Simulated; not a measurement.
# Timings for Mg3HgO4: PBE and r²SCAN

The system is a crystal of composition Mg3HgO4. A run at the r²SCAN level (8 atoms, 8×8×8 k mesh) needed 25 s, on 2 threads of an Arm Neoverse V2. Every run below took under a minute.

Cell: 8 atoms, space group I-42m, edges of 5.747 Å, angles of 131.4°, 131.4° and 71.1°, 13.06 Å³ per atom. Single points with forces, stress and bands on a path, computed with an electronic-structure code. Settings: an 8×8×8 k mesh; no spin polarisation. Each one ran with 2 threads of an Arm Neoverse V2.

| Method | Basis | Gap (eV) | Pressure (GPa) | Largest force (eV/Å) | Wall time |
| --- | --- | --- | --- | --- | --- |
| PBE | PAW, 420 eV | 1.30 | 3.9 | 0.063 | 14 s |
| r²SCAN | PAW, 500 eV | 1.68 | 0.0 | 0.000 | 25 s |

No cost ratio is given, since the runs differ in settings.

The r²SCAN run was launched with `dft run input.yaml --threads 2 --pin off --max-ram 3686MiB --backend cpu --events-out ev --progress --plain --runs-dir out`.

Each time is the wall time of a single run on a host shared with other jobs, which makes it rough. The program was a development build of December 2026, and later builds may differ in speed. Gaps are read on the k mesh, which can miss the band edges. Results belong to these settings; their convergence is not shown here.
